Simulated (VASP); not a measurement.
K3LuV2O8: results and run times by method

The system is a crystal of composition K3LuV2O8. A run at the r²SCAN level (14 atoms, 5×5×3 k mesh) took 15 min in VASP, with 1 MPI rank on an Intel Xeon Platinum 8488C (Sapphire Rapids).

Cell: 14 atoms, space group P-3m1, edges of 5.855, 5.855 and 7.578 Å, angles of 90°, 90° and 120°, 16.07 Å³ per atom. Single points with forces and stress, run with VASP 6.6.1. Settings: plane waves to 520 eV with PAW (K_sv, Lu, O, V_sv); a 5×5×3 k mesh; no spin polarisation.

Method  Gap (eV)  Pressure (GPa)  Largest force (eV/Å)  Wall time  Hardware                                                 Notes
PBE     3.34      2.6             0.220                 6.5 min    1 MPI rank, Intel Xeon Platinum 8259CL (Cascade Lake)
r²SCAN  3.73      −0.5            0.162                 15 min     1 MPI rank, Intel Xeon Platinum 8488C (Sapphire Rapids)  also field gradients

No cost ratio is given, since the runs differ in hardware and settings. From PBE to r²SCAN the gap goes from 3.34 to 3.73 eV. The time of r²SCAN includes a first step with PBE, which took 4.0 min.

Each step of the r²SCAN run was launched with:
    mpirun -np 1 vasp_std > vasp.out

Times are wall-clock times, each measured once on a host shared with other jobs, which makes it rough. Gaps are read on the k mesh, which can miss the band edges. Results belong to these settings; their convergence is not shown here.
